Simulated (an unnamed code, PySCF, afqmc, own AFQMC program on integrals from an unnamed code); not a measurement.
SiPH4: results and run times by method

SiPH4 (SMILES [SiH2]P) has 6 atoms, and is taken here as neutral and with spin multiplicity 2. A run at the CCSDT(Q)/def2-TZVP level (98 basis functions) finished in 50 s in the unnamed code, on one NVIDIA H100 GPU and 1 thread of an AMD EPYC 7R13 (Zen 3).

Neighbour distances: Si–P 2.22 Å, P–H 1.38 Å, Si–H 1.47 Å. Single points, run with the unnamed code. Settings: STO-3G (22 functions); unrestricted. Each run used 1 thread of an AMD EPYC 9R14 (Zen 4).

Method    Energy (hartree)  Correlation energy (hartree)  Wall time  Notes
BLYP      −625.87295        –                             1.5 s
PBE       −625.61236        –                             1.5 s
r²SCAN    −625.91430        –                             3.3 s
HF        −624.79197        –                             0.14 s
B3LYP     −625.96570        –                             1.5 s
HSE06     −625.69853        –                             1.6 s
ωB97M-V   −625.99541        –                             13 s
B2PLYP    −625.64725        –                             1.9 s      10 frozen orbitals
MP2       −624.85705        −0.06508                      0.14 s     10 frozen orbitals
RPA@PBE   −624.94036        −0.16568                      1.8 s      10 frozen orbitals
CCSD(T)   −624.88829        −0.09632                      0.22 s     10 frozen orbitals
CCSDT     −624.88859        −0.09662                      0.68 s     10 frozen orbitals
CCSDT(Q)  −624.88862        −0.09665                      0.76 s     10 frozen orbitals
CCSDTQ    −624.88863        −0.09666                      29 s       10 frozen orbitals
full CI   −624.88862        –                             3.3 s      10 frozen orbitals

No ratio to PBE is drawn for the higher levels, because of different settings or searches for a lower state. CCSDTQ lies 0.34 millihartree below CCSD(T).

Another geometry was used too. Neighbour distances: Si–P 2.26 Å, P–H 1.43 Å, Si–H 1.50 Å. Single point, computed with afqmc (an in-house AFQMC program). Settings: def2-TZVP (98 functions); unrestricted; 13 correlated electrons; integrals made beforehand. AFQMC/CISD (phaseless, with the CISD trial state; statistical error 0.20 millihartree) result: energy −632.28886 hartree.

Neighbour distances: Si–P 2.22 Å, P–H 1.38 Å, Si–H 1.47 Å. Single points, run with PySCF 2.14.0. Settings: STO-6G (22 functions); unrestricted. Hardware for each run: 1 thread of an Arm Neoverse V1.

Method   Energy (hartree)  Correlation energy (hartree)  Dipole (D)  Notes
PBE      −630.56953        –                             0.85
r²SCAN   −630.87597        –                             0.94
B3LYP    −630.92238        –                             0.88
B2PLYP   −630.59074        –                             –           10 frozen orbitals
MP2      −629.77674        −0.06531                      –           10 frozen orbitals
CISD     −629.80246        −0.09103                      –           10 frozen orbitals
CCSD(T)  −629.80806        −0.09663                      –           10 frozen orbitals
CCSDT    −629.80837        −0.09694                      –           10 frozen orbitals

CCSDT lies 0.31 millihartree below CCSD(T).

Neighbour distances: Si–P 2.26 Å, P–H 1.43 Å, Si–H 1.50 Å. Single points, run with the unnamed code. Settings: unrestricted.

Method    Basis                       Energy (hartree)  Correlation energy (hartree)  Wall time  Hardware                                           Notes
PBE       def2-TZVP (98 functions)    −632.90075        –                             1.9 s      1 thread, AMD EPYC 7R13 (Zen 3)
CCSD(T)   def2-TZVPP (140 functions)  −632.30272        −0.32262                      1.7 s      1 × NVIDIA H100 + 1 thread, AMD EPYC 7R13 (Zen 3)  10 frozen orbitals
CCSDT(Q)  def2-TZVP (98 functions)    −632.28972        −0.31054                      50 s       1 × NVIDIA H100 + 1 thread, AMD EPYC 7R13 (Zen 3)  10 frozen orbitals

No ratio to PBE/def2-TZVP is drawn for CCSD(T)/def2-TZVPP or CCSDT(Q)/def2-TZVP, since the runs differ in hardware or settings.

The CCSDT(Q)/def2-TZVP run was launched with:
    dft run in.yaml --threads 1 --pin off --events-out ev --progress --plain --max-ram 24576MiB --backend cuda --devices 0, --max-vram 18GiB

Times are wall-clock times, each measured once on a host shared with other jobs, which makes it rough. Other jobs may have used the GPU too. The times of the unnamed code are those of a development build of December 2026. Unless noted, its times include a search for a lower state from other starts. The results hold for the settings shown, and need not be converged.
